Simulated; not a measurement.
# SiS2 at 11 levels of theory: results, times and hardware

SiS2 has 3 atoms, and is taken here as neutral and with spin multiplicity 3, which need not be its ground state. A run at the CCSD(T)/def2-TZVPP level (126 basis functions) finished in 5.5 s, on 4 threads of an Arm Neoverse V1, building on an earlier run. Every run below took under ten seconds.

Neighbour distances: Si–S 2.03 Å. Single points, run with an electronic-structure code. Settings: unrestricted; no search from other starts. Each one ran with 4 threads of an Arm Neoverse V1.

| Method | Basis | Energy (hartree) | Correlation energy (hartree) | Wall time | Notes |
| --- | --- | --- | --- | --- | --- |
| LDA | def2-TZVP (111 functions) | −1082.01054 | – | 0.60 s | started from an earlier run |
| PBE-D4 | def2-TZVP (111 functions) | −1085.41999 | – | 1.1 s | started from an earlier run |
| r²SCAN-D4 | def2-TZVP (111 functions) | −1085.81941 | – | 3.0 s | started from an earlier run |
| HF | STO-3G (27 functions) | −1071.92445 | – | 0.10 s |  |
| B3LYP-D4 | def2-TZVP (111 functions) | −1085.95231 | – | 1.4 s | started from an earlier run |
| r²SCANh-D4 | def2-TZVP (111 functions) | −1085.81113 | – | 3.6 s | started from an earlier run |
| ωB97X-V | def2-TZVP (111 functions) | −1085.70694 | – | 9.5 s | started from an earlier run |
| PBE-QIDH | def2-TZVP (111 functions) | −1085.22132 | – | 2.8 s | 15 frozen orbitals; started from an earlier run |
| MP2 | def2-TZVP (111 functions) | −1084.41183 | −0.38869 | 0.95 s | 15 frozen orbitals; started from an earlier run |
| RPA@PBE | def2-TZVP (111 functions) | −1084.68508 | −0.71511 | 1.6 s | 15 frozen orbitals; started from an earlier run |
| CCSD(T) | def2-TZVPP (126 functions) | −1084.49289 | −0.46957 | 5.5 s | 15 frozen orbitals; started from an earlier run |

No ratio to PBE-D4/def2-TZVP is drawn for the higher levels, because of different settings or a start from an earlier run.

The CCSD(T)/def2-TZVPP run was launched with `dft run in.yaml --threads 4 --pin off --events-out ev --progress --plain --max-ram 3916MiB`.

Times are wall-clock times, each measured once on a shared host, where other jobs can slow it. The program was a development build of December 2026, and later builds may differ in speed. Results belong to these settings; their convergence is not shown here.
